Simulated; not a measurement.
# Timings for CH2Ge2: HF and r²SCAN

CH2Ge2 has 5 atoms, and is taken here with a charge of +1 and with spin multiplicity 2. A run at the r²SCAN-D4/def2-SVP level (88 basis functions) took 8.4 s, on 1 thread of an Arm Neoverse V2. Every run below took under a minute.

Neighbour distances: Ge–C 1.87 to 1.91 Å. No bond of normal length joins CGe2, H and H, which come within 0.84 Å. Single points, computed with an electronic-structure code. Settings: unrestricted. Each run used 1 thread of an Arm Neoverse V2.
- r²SCAN-D4 (def2-SVP, 88 functions; no search from other starts): 8.4 s; energy −4192.28554 hartree
- HF (STO-3G, 43 functions): 11 s; energy −4141.68516 hartree

No ratio is drawn from the two times, since the runs differ in settings. ⟨S²⟩ of the unrestricted determinant reaches 1.29, against 0.75 for a pure spin state.

The r²SCAN-D4/def2-SVP run was launched with `dft run input.yaml --threads 1 --pin off --max-ram 2610MiB --events-out events.jsonl --progress --plain --runs-dir runs`.

Times are wall-clock times, each measured once on a host shared with other jobs, which makes it rough. The times of the program are those of a development build of December 2026. Unless noted, its times include a search for a lower state from other starts. The results hold for the settings shown, and need not be converged.
